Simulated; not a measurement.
# CH2OTe: results and run times by method

CH2OTe (SMILES C=[Te]=O) has 5 atoms, and is taken here as neutral and with spin multiplicity 1. A run at the r²SCAN-D4/def2-SVP level (64 basis functions) took 1.0 s, on 2 threads of an Intel Xeon at 2.7 GHz. Every run below took under ten seconds.

Neighbour distances: Te–O 1.79 Å, C–Te 1.97 Å, C–H 1.07 to 1.08 Å. Single points, run with an electronic-structure code. Each run used 2 threads of an Intel Xeon at 2.7 GHz.
- r²SCAN-D4 (def2-SVP, 64 functions; no search from other starts; core potential): 1.0 s; energy −382.39084 hartree
- HF (STO-3G, 39 functions): 0.36 s; energy −6659.28881 hartree

No cost ratio is given, since the runs differ in settings.

The r²SCAN-D4/def2-SVP run was launched with `dft run input.yaml --threads 2 --pin off --max-ram 4350MiB --events-out events.jsonl --progress --plain --runs-dir runs`.

Each time is the wall time of a single run on a host shared with other jobs, which makes it rough. The program was a development build of December 2026, and later builds may differ in speed. Unless noted, its times include a search for a lower state from other starts. Results belong to these settings; their convergence is not shown here.
